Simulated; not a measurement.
# What PBE and CCSD(T) cost for NH4Te

NH4Te (SMILES [NH3+][TeH]) has 6 atoms, and is taken here with a charge of +1 and with spin multiplicity 1. A run at the CCSD(T)/def2-TZVPP level (137 basis functions) took 6.0 s, on 2 threads of an AMD EPYC 9R45 (Zen 5). Every run below took under ten seconds.

Neighbour distances: N–Te 2.16 Å, Te–H 1.66 Å, N–H 1.02 Å. Single points, run with an electronic-structure code. Settings: def2-TZVPP (137 functions); core potential. Each run used 2 threads of an AMD EPYC 9R45 (Zen 5).
- PBE-D4: 0.50 s; energy −324.85967 hartree
- r²SCAN-D4: 0.85 s; energy −325.00491 hartree
- B3LYP-D4: 0.65 s; energy −325.03343 hartree
- PBE0-D4: 0.60 s; energy −324.88111 hartree, HOMO–LUMO gap 4.18 eV
- ωB97M-V: 1.7 s; energy −324.87389 hartree
- CCSD(T) (5 frozen orbitals): 6.0 s; energy −324.24853 hartree, correlation energy −0.69390 hartree

With matching settings and hardware, CCSD(T) took about 3.5 times as long as ωB97M-V.

The CCSD(T) run was launched with `dft run in.yaml --threads 2 --pin off --events-out ev --progress --plain --max-ram 4352MiB`.

Times are wall-clock times, each measured once on a host shared with other jobs, which makes it rough. The program was a development build of December 2026, and later builds may differ in speed. Unless noted, its times include a search for a lower state from other starts. The results hold for the settings shown, and need not be converged.
